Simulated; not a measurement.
# The cost of calculations on C2H6BrClSi

C2H6BrClSi (SMILES C[Si](C)(Cl)Br) has 11 atoms, and is taken here as neutral and with spin multiplicity 3, which need not be its ground state. A run at the PBE0/def2-SVPD level (180 basis functions) finished in 1.9 min, on 2 threads of an Intel Xeon at 2.5 GHz (Skylake/Cascade Lake). Every run below took under five minutes.

Neighbour distances: Si–Br 2.25 Å, Si–Cl 2.08 Å, Si–C 1.86 Å, C–H 1.10 Å. Single point, run with an electronic-structure code. Settings: def2-SVPD (180 functions); unrestricted. PBE0 took 1.9 min on 2 threads of an Intel Xeon at 2.5 GHz (Skylake/Cascade Lake). Result: energy −3402.30525 hartree.

Another geometry was used too. Neighbour distances: Si–Br 2.23 Å, Si–Cl 2.03 Å, Si–C 1.90 Å, C–H 1.09 Å. Single point, run with an electronic-structure code. Settings: def2-SVP (126 functions); unrestricted; no search from other starts. r²SCAN-D4 took 7.2 s on 2 threads of an Intel Xeon Platinum 8488C (Sapphire Rapids). Result: energy −3402.83124 hartree.

The PBE0/def2-SVPD run was launched with `dft run input.yaml --threads 2 --pin off --max-ram 4350MiB --events-out events.jsonl --progress --plain --runs-dir runs`.

Times are wall-clock times, each measured once on a host shared with other jobs, which makes it rough. The times of the program are those of a development build of December 2026. Unless noted, its times include a search for a lower state from other starts. Results belong to these settings; their convergence is not shown here.
